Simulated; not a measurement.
# The cost of calculations on Ge2SiH3Cl

Ge2SiH3Cl (SMILES [SiH2]=[Ge]=[GeH][Cl]) has 7 atoms, and is taken here as neutral and with spin multiplicity 1. A run at the r²SCAN-D4/def2-SVP level (115 basis functions) took 1.9 s, on 2 threads of an Intel Xeon 6975P-C (Granite Rapids). Every run below took under ten seconds.

Neighbour distances include: Ge–Ge 2.38 Å, Ge–Cl 2.15 Å, Ge–Si 2.27 Å, Ge–H 1.64 Å. Single points, run with an electronic-structure code. Each run used 2 threads of an Intel Xeon 6975P-C (Granite Rapids).

| Method | Basis | Energy (hartree) | HOMO–LUMO gap (eV) | Wall time | Notes |
| --- | --- | --- | --- | --- | --- |
| r²SCAN-D4 | def2-SVP (115 functions) | −4904.68027 | 2.15 | 1.9 s | no search from other starts |
| HF | STO-3G (57 functions) | −4845.36044 | – | 0.40 s |  |

No cost ratio is given, since the runs differ in settings.

The r²SCAN-D4/def2-SVP run was launched with `dft run input.yaml --threads 2 --pin off --max-ram 4350MiB --events-out events.jsonl --progress --plain --runs-dir runs`.

Each time is the wall time of a single run on a host shared with other jobs, which makes it rough. The program was a development build of December 2026, and later builds may differ in speed. Unless noted, its times include a search for a lower state from other starts. The results hold for the settings shown, and need not be converged.
